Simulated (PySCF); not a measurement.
Timings for C4H5F2O2: B97-2, PBE0 and more

C4H5F2O2 (SMILES O=C([O-])C(CF)CF) has 13 atoms, and is taken here with a charge of −1 and with spin multiplicity 1. An NMR calculation at the PBE0/pcSseg-1 level (161 basis functions) finished in 15 s in PySCF, on 1 thread of an Arm Neoverse V2. Every run below took under a minute.

Neighbour distances: C–F 1.39 Å, C–O 1.23 Å, C–C 1.51 to 1.64 Å, C–H 1.09 to 1.10 Å. NMR calculations, run with PySCF 2.14.0 (with in-house routines). Settings: density fitting. Hardware for each run: 1 thread of an Arm Neoverse V2.

Method  Basis                     Mean C shielding (ppm)  Mean H shielding (ppm)  HOMO–LUMO gap (eV)  Wall time  Notes
B97-2   3-21G (82 functions)      120.4                   28.78                   8.02                6.2 s
PBE0    pcSseg-1 (161 functions)  83.3                    27.01                   7.52                15 s       also field gradients
WP04    6-311G** (174 functions)  77.2                    27.88                   6.90                21 s

No ratio to B97-2/3-21G is drawn for PBE0/pcSseg-1 or WP04/6-311G**, since the runs differ in settings.

Times are wall-clock times, each measured once on a host shared with other jobs, which makes it rough. Results belong to these settings; their convergence is not shown here.
